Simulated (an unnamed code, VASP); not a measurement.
# The cost of calculations on MgS2

The system is a crystal of composition MgS2. A run at the HSE06 level (3 atoms, 4×4×4 k mesh) took 5.3 min in VASP, with 1 MPI rank on an Intel Xeon Platinum 8375C (Ice Lake).

Starting cell: 3 atoms, space group R-3m, edges of 5.997 Å, angles of 34.4°, 20.49 Å³ per atom. Relaxation of cell and atoms, computed with the unnamed code. Further output: fields on a grid. Settings: plane waves to 420 eV with PAW; an 8×8×8 k mesh; no spin polarisation; PBEsol. Result: relaxed volume 18.82 Å³/atom, no gap.

Another cell: 3 atoms, space group R-3m, edges of 3.454, 3.454 and 5.973 Å, angles of 106.8°, 90° and 120°, 19.39 Å³ per atom. Single point with forces and stress, computed with VASP 6.6.1. Settings: plane waves to 520 eV with PAW (Mg, S); a 4×4×4 k mesh; no spin polarisation. HSE06 took 5.3 min with 1 MPI rank on an Intel Xeon Platinum 8375C (Ice Lake). Result: no gap, pressure 4.6 GPa, largest force 1.030 eV/Å.

The forces show that the atoms are well away from equilibrium. The time of HSE06 includes a first step with PBE, which took 7.9 s.

Each step of the HSE06 run was launched with `mpirun -np 1 vasp_std > vasp.out`.

Times are wall-clock times, each measured once on a shared host, where other jobs can slow it. The 4×4×4 mesh is coarse, and a denser one would cost more. Results belong to these settings; their convergence is not shown here.
